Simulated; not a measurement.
# C3LiTe: results and run times by method

C3LiTe (SMILES [C]1[Te][Li]2[C][C]12) has 5 atoms, and is taken here as neutral and with spin multiplicity 2. A run at the r²SCAN-D4/def2-SVP level (77 basis functions) took 3.9 s, on 1 thread of an Intel Xeon Platinum 8488C (Sapphire Rapids). Every run below took under ten seconds.

Neighbour distances: C–Te 1.96 Å, Li–Te 2.99 Å, C–C 1.26 to 1.33 Å, Li–C 1.98 to 2.08 Å. Single points, run with an electronic-structure code. Settings: unrestricted. Each one ran with 1 thread of an Intel Xeon Platinum 8488C (Sapphire Rapids).

| Method | Basis | Energy (hartree) | Wall time | Notes |
| --- | --- | --- | --- | --- |
| r²SCAN-D4 | def2-SVP (77 functions) | −389.65707 | 3.9 s | no search from other starts; core potential |
| HF | STO-3G (47 functions) | −6666.54369 | 3.3 s |  |

No ratio is drawn from the two times, since the runs differ in settings. ⟨S²⟩ of the unrestricted determinant reaches 1.84, against 0.75 for a pure spin state.

The r²SCAN-D4/def2-SVP run was launched with `dft run input.yaml --threads 1 --pin off --max-ram 2610MiB --events-out events.jsonl --progress --plain --runs-dir runs`.

Times are wall-clock times, each measured once on a shared host, where other jobs can slow it. The program was a development build of December 2026, and later builds may differ in speed. Unless noted, its times include a search for a lower state from other starts. Results belong to these settings; their convergence is not shown here.
